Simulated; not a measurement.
C3H6FN at 8 levels of theory: results, times and hardware

C3H6FN (SMILES C=C(N)CF) has 11 atoms, and is taken here as neutral and with spin multiplicity 1. A run at the CCSD(T)/def2-TZVPP level (239 basis functions) finished in 1.9 min, on 4 threads of an Arm Neoverse V1. Every run below took under five minutes.

Neighbour distances include: C–F 1.39 Å, C–N 1.38 Å, C–C 1.34 to 1.49 Å, N–H 1.01 Å. Single points, run with an electronic-structure code. Each run used 4 threads of an Arm Neoverse V1.

Method     Basis                       Energy (hartree)  Correlation energy (hartree)  HOMO–LUMO gap (eV)  Dipole (D)  Wall time  Notes
PBE-D4     def2-TZVPP (239 functions)  −272.30212        –                             4.59                0.86        2.0 s      also forces
r²SCAN-D4  def2-TZVPP (239 functions)  −272.47156        –                             5.05                0.85        3.7 s      also forces
B3LYP-D4   def2-TZVPP (239 functions)  −272.63305        –                             6.28                0.85        3.2 s      also forces
PBE0-D4    def2-TZVPP (239 functions)  −272.31734        –                             6.74                –           2.0 s
ωB97X-V    def2-TZVPP (239 functions)  −272.52803        –                             11.25               –           6.0 s
B2PLYP     def2-TZVPP (239 functions)  −272.40900        –                             –                   –           4.0 s      5 frozen orbitals
MP2        def2-QZVPP (465 functions)  −272.11147        −1.02621                      –                   –           19 s       5 frozen orbitals
CCSD(T)    def2-TZVPP (239 functions)  −272.09796        −1.02507                      –                   –           1.9 min    5 frozen orbitals

With matching settings and hardware, r²SCAN-D4/def2-TZVPP took about 1.8 times as long as PBE-D4/def2-TZVPP, and B3LYP-D4/def2-TZVPP about 1.6 times. No ratio to PBE-D4/def2-TZVPP is drawn for the other higher levels, since the runs differ in settings.

The CCSD(T)/def2-TZVPP run was launched with:
    dft run in.yaml --threads 4 --pin off --events-out ev --progress --plain --max-ram 10444MiB

Times are wall-clock times, each measured once on a host shared with other jobs, which makes it rough. The times of the program are those of a development build of December 2026. Unless noted, its times include a search for a lower state from other starts. Results belong to these settings; their convergence is not shown here.
